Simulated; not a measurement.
# Zn2SiH2O5: results and run times by method

The system is a crystal of composition Zn2SiH2O5. A relaxation of cell and atoms at the r²SCAN level (20 atoms, 6×6×6 k mesh) took 4.3 min, on 8 threads of an Intel Xeon at 2.7 GHz. Every run below took under ten minutes.

Starting cell: 20 atoms, space group Imm2, edges of 7.368 Å, angles of 109.2°, 85.2° and 139°, 11.96 Å³ per atom. Relaxations of cell and atoms, computed with an electronic-structure code. Settings: a 6×6×6 k mesh; no spin polarisation. Hardware for each run: 8 threads of an Intel Xeon at 2.7 GHz.

| Method | Basis | Relaxed volume (Å³/atom) | Gap (eV) | Wall time |
| --- | --- | --- | --- | --- |
| LDA | PAW, 420 eV | 10.96 | 3.28 | 4.9 min |
| PBE-D3(BJ) | PAW, 420 eV | 11.68 | 3.26 | 3.7 min |
| r²SCAN | PAW, 500 eV | 11.49 | 3.86 | 4.3 min |

No ratio to PBE-D3(BJ) is drawn for r²SCAN, since the runs differ in settings.

The r²SCAN run was launched with `dft run input.yaml --threads 8 --pin off --max-ram 22528MiB --backend cpu --events-out ev --progress --plain --runs-dir out`.

Each time is the wall time of a single run on a shared host, where other jobs can slow it. The times of the program are those of a development build of December 2026. Gaps are read on the k mesh, which can miss the band edges. Results belong to these settings; their convergence is not shown here.
